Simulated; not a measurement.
# In2H4F2 at 2 levels of theory: results, times and hardware

In2H4F2 has 8 atoms, and is taken here as neutral and with spin multiplicity 1. A run at the r²SCAN-D4/def2-SVP level (100 basis functions) needed 0.90 s, on 2 threads of an AMD EPYC 9R45 (Zen 5).

Neighbour distances: In–In 3.14 Å, In–F 2.19 Å, In–H 1.72 to 1.73 Å, F–H 1.00 Å. No bond of normal length joins In2H3F and HF, which come within 1.44 Å. Single points, computed with an electronic-structure code. Each run used 2 threads of an AMD EPYC 9R45 (Zen 5).

| Method | Basis | Energy (hartree) | HOMO–LUMO gap (eV) | Wall time | Notes |
| --- | --- | --- | --- | --- | --- |
| r²SCAN-D4 | def2-SVP (100 functions) | −582.27137 | 3.77 | 0.90 s | no search from other starts; core potential |
| HF | STO-3G (68 functions) | −11564.07133 | – | 0.54 s |  |

No cost ratio is given, since the runs differ in settings.

The r²SCAN-D4/def2-SVP run was launched with `dft run input.yaml --threads 2 --pin off --max-ram 5220MiB --events-out events.jsonl --progress --plain --runs-dir runs`.

Times are wall-clock times, each measured once on a shared host, where other jobs can slow it. The program was a development build of December 2026, and later builds may differ in speed. Unless noted, its times include a search for a lower state from other starts. The results hold for the settings shown, and need not be converged.
